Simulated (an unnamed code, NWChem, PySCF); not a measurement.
# What PBE and MP2 cost for C2HO

C2HO has 4 atoms, and is taken here with a charge of +1 and with spin multiplicity 1.

Neighbour distances: C–O 1.18 Å, C–C 1.25 Å, C–H 1.05 Å. Single points, computed with the unnamed code. Settings: STO-3G (16 functions). Hardware for each run: 1 thread of an Arm Neoverse V1.

| Method | Energy (hartree) | Correlation energy (hartree) | Wall time | Notes |
| --- | --- | --- | --- | --- |
| BLYP | −149.49595 | – | 2.6 s |  |
| PBE | −149.37382 | – | 2.6 s |  |
| r²SCAN | −149.47984 | – | 8.1 s |  |
| HF | −148.76227 | – | 0.14 s |  |
| B3LYP | −149.53326 | – | 2.9 s |  |
| HSE06 | −149.37713 | – | 4.2 s |  |
| PBE0 | −149.38407 | – | 2.5 s |  |
| B2PLYP | −149.34806 | – | 4.8 s | 3 frozen orbitals |
| MP2 | −148.94225 | −0.17998 | 0.20 s | 3 frozen orbitals |
| CCSD(T) | −148.97848 | −0.21621 | 0.24 s | 3 frozen orbitals |
| full CI | −148.98795 | – | 38 s | 3 frozen orbitals |

No ratio to PBE is drawn for the higher levels, because of different settings or searches for a lower state. MP2 gives 83 % of the correlation energy of CCSD(T).

Another geometry was used too. Neighbour distances: C–O 1.17 Å, C–C 1.29 Å, C–H 1.07 Å. Single points, run with PySCF 2.14.0. Settings: STO-6G (16 functions).

| Method | Energy (hartree) | Correlation energy (hartree) | HOMO–LUMO gap (eV) | Hardware | Notes |
| --- | --- | --- | --- | --- | --- |
| r²SCAN | −150.95133 | – | 0.04 | 1 thread, Intel Xeon Platinum 8375C (Ice Lake) |  |
| PBE0 | −150.84560 | – | 2.17 | 1 thread, Intel Xeon Platinum 8375C (Ice Lake) |  |
| B2PLYP | −150.81303 | – | – | 1 thread, Intel Xeon Platinum 8375C (Ice Lake) | 3 frozen orbitals |
| MP2 | −150.40076 | −0.18796 | – | 1 thread, Arm Neoverse V1 | 3 frozen orbitals |
| CISD | −150.40847 | −0.19567 | – | 1 thread, Arm Neoverse V1 | 3 frozen orbitals |
| CCSD(T) | −150.43544 | −0.22264 | – | 1 thread, Arm Neoverse V1 | 3 frozen orbitals |
| CCSDTQ | −150.44005 | −0.22725 | – | 1 thread, Intel Xeon Platinum 8375C (Ice Lake) | 3 frozen orbitals |

CCSDTQ lies 4.61 millihartree below CCSD(T).

The geometry is the same as just above. Single points, computed with NWChem 7.3.0.

| Method | Basis | Energy (hartree) | Correlation energy (hartree) | Hardware | Notes |
| --- | --- | --- | --- | --- | --- |
| B97-D | x2c-SVPall | −151.36127 | – | 1 thread, Intel Xeon 6975P-C (Granite Rapids) | sfX2C |
| B3LYP | cc-pVDZ (47 functions) | −151.52755 | – | 1 thread, Intel Xeon 6975P-C (Granite Rapids) |  |
| B2GP-PLYP | def2-SVP (47 functions) | −151.21781 | – | 1 thread, AMD EPYC 7B13 (Zen 3) | 3 frozen orbitals |
| MP2 | def2-SVP (47 functions) | −150.97276 | −0.40349 | 1 thread, Intel Xeon 6975P-C (Granite Rapids) | 3 frozen orbitals |

No ratio to B97-D/x2c-SVPall is drawn for B3LYP/cc-pVDZ, B2GP-PLYP/def2-SVP or MP2/def2-SVP, since the runs differ in hardware or settings.

The MP2/def2-SVP run was launched with `nwchem test.nw > test.out`.

Times are wall-clock times, each measured once on a host shared with other jobs, which makes it rough. The times of the unnamed code are those of a development build of December 2026. Unless noted, its times include a search for a lower state from other starts. Results belong to these settings; their convergence is not shown here.
